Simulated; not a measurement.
# TiGa32As32: results and run times by method

The system is a supercell of composition TiGa32As32 with a charge of +2 per cell. A run at the HSE06 level (65 atoms, 1×1×1 shifted k mesh) took 73 s, on one NVIDIA H100 GPU and 4 threads of an AMD EPYC 7R13 (Zen 3). Every run below took under five minutes.

Cell: 65 atoms, edges of 11.320 Å, angles of 90°, 22.32 Å³ per atom. Single point with forces, populations and analysis of states, computed with an electronic-structure code. Settings: plane waves to 420 eV with PAW; a 1×1×1 shifted k mesh; no spin polarisation; symmetry off. HSE06 took 73 s on one NVIDIA H100 GPU and 4 threads of an AMD EPYC 7R13 (Zen 3). Result: largest force 0.219 eV/Å.

At one k point in this cell, the results of HSE06 may be off.

Starting cell: 65 atoms, edges of 11.320 Å, angles of 90°, 22.32 Å³ per atom. Its atoms' positions may differ from those above. Relaxation of the atoms, computed with an electronic-structure code. Further output: populations. Settings: plane waves to 420 eV with PAW; a 1×1×1 shifted k mesh; no spin polarisation; symmetry off. PBEsol took 8.4 s on one NVIDIA H100 GPU and 4 threads of an AMD EPYC 7R13 (Zen 3). Result: gap 0.23 eV.

The HSE06 run was launched with `dft run in.yaml --threads 4 --pin off --max-ram 42750MiB --runs-dir r --events-out ev --progress --plain --backend cuda --devices 0, --max-vram 37GiB`.

Times are wall-clock times, each measured once on a host shared with other jobs, which makes it rough. Other jobs may have used the GPU too. The program was a development build of December 2026, and later builds may differ in speed. Gaps lie between the cell's highest filled and lowest empty level on the k mesh. Results belong to these settings; their convergence is not shown here.
